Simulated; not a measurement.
# Timings for C10H24O6Ti: PBE, B2PLYP and more

C10H24O6Ti has 41 atoms, and is taken here with a charge of +1 and with spin multiplicity 2. A run at the B2PLYP/def2-TZVP level (685 basis functions) took 12 s, on one NVIDIA H100 GPU and 2 threads of an AMD EPYC 7R13 (Zen 3), building on an earlier run. Every run below took under a minute.

Neighbour distances include: Ti–O 1.80 to 2.69 Å, Ti–C 2.87 to 2.90 Å, C–O 1.39 to 1.42 Å, C–C 1.52 to 1.53 Å. Single points, run with an electronic-structure code. Settings: def2-TZVP (685 functions); unrestricted; no search from other starts; density fitting. Each one ran with one NVIDIA H100 GPU and 2 threads of an AMD EPYC 7R13 (Zen 3).

| Method | Energy (hartree) | Wall time | Notes |
| --- | --- | --- | --- |
| PBE-D4 | −1695.35842 | 11 s | started from an earlier run |
| PBE0-D4 | −1695.38152 | 13 s |  |
| B2PLYP | −1695.65326 | 12 s | 21 frozen orbitals; started from an earlier run |

No ratio to PBE-D4 is drawn for PBE0-D4 or B2PLYP, because of different settings or a start from an earlier run.

The B2PLYP run was launched with `dft run in.yaml --threads 2 --pin off --events-out ev --progress --plain --max-ram 22528MiB --backend cuda --devices 0, --max-vram 18GiB`.

Times are wall-clock times, each measured once on a host shared with other jobs, which makes it rough. Other jobs may have used the GPU too. The times of the program are those of a development build of December 2026. Results belong to these settings; their convergence is not shown here.
